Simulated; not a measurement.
# What r²SCAN and CCSD(T) cost for C7H7FO

C7H7FO (SMILES O=CC1=CC=C(F)CC1) has 16 atoms, and is taken here as neutral and with spin multiplicity 1. A run at the CCSD(T)/def2-SVP level (161 basis functions) finished in 2.8 min, on 2 threads of an Arm Neoverse V2. Every run below took under five minutes.

Neighbour distances: C–F 1.34 Å, C–O 1.23 Å, C–C 1.36 to 1.54 Å, C–H 1.10 to 1.13 Å. Single points, computed with an electronic-structure code. Each one ran with 2 threads of an Arm Neoverse V2.
- PBE0 (def2-SVPD, 242 functions; also forces): 18 s; energy −445.19454 hartree, HOMO–LUMO gap 4.49 eV, dipole 2.79 D
- MP2 (def2-TZVPP, 377 functions; 9 frozen orbitals): 37 s; energy −445.17817 hartree, correlation energy −1.59237 hartree
- CCSD(T) (def2-SVP, 161 functions; 9 frozen orbitals): 2.8 min; energy −444.46769 hartree, correlation energy −1.39157 hartree

No ratio to PBE0/def2-SVPD is drawn for MP2/def2-TZVPP or CCSD(T)/def2-SVP, since the runs differ in settings.

Another geometry was used too. Neighbour distances: C–F 1.34 Å, C–O 1.21 Å, C–C 1.34 to 1.53 Å, C–H 1.08 to 1.11 Å. Single point, computed with an electronic-structure code. Settings: def2-SVP (161 functions); no search from other starts. r²SCAN-D4 took 5.7 s on 2 threads of an Arm Neoverse V2. Result: energy −445.41862 hartree, HOMO–LUMO gap 2.95 eV.

The CCSD(T)/def2-SVP run was launched with `dft run input.yaml --threads 2 --pin off --max-ram 5220MiB --events-out events.jsonl --progress --plain --runs-dir runs`.

Each time is the wall time of a single run on a shared host, where other jobs can slow it. The times of the program are those of a development build of December 2026. Unless noted, its times include a search for a lower state from other starts. Results belong to these settings; their convergence is not shown here.
